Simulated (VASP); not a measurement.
# Timings for TiWSe2S2: PBEsol and HSE06

The system is an interface cell of composition TiWSe2S2. A run at the HSE06 level (6 atoms, 6×6×1 k mesh) took 2.9 h in VASP, with 1 MPI rank on an Intel Xeon Platinum 8375C (Ice Lake).

Cell: 6 atoms, edges of 3.294, 3.294 and 24.420 Å, angles of 90°, 90° and 120°. Single points with forces, stress and fields on a grid, computed with VASP 6.6.1. Settings: plane waves to 400 eV with PAW (S, Se, Ti_sv, W_sv); no spin polarisation.

| Method | k mesh | Gap (eV) | Largest force (eV/Å) | Wall time | Hardware |
| --- | --- | --- | --- | --- | --- |
| PBEsol-D4 | 12×12×1 | none | 0.060 | 5.0 min | 1 MPI rank, Intel Xeon Platinum 8481C (Sapphire Rapids) |
| HSE06 | 6×6×1 | 0.11 | 0.319 | 2.9 h | 1 MPI rank, Intel Xeon Platinum 8375C (Ice Lake) |

No ratio is drawn from the two times, since the runs differ in hardware and settings. The time of HSE06 includes a first step with PBE, which took 52 s.

Each step of the HSE06 run was launched with `mpirun -np 1 vasp_std > vasp.out`.

Times are wall-clock times, each measured once on a host shared with other jobs, which makes it rough. Gaps lie between the cell's highest filled and lowest empty level on the k mesh. The results hold for the settings shown, and need not be converged.
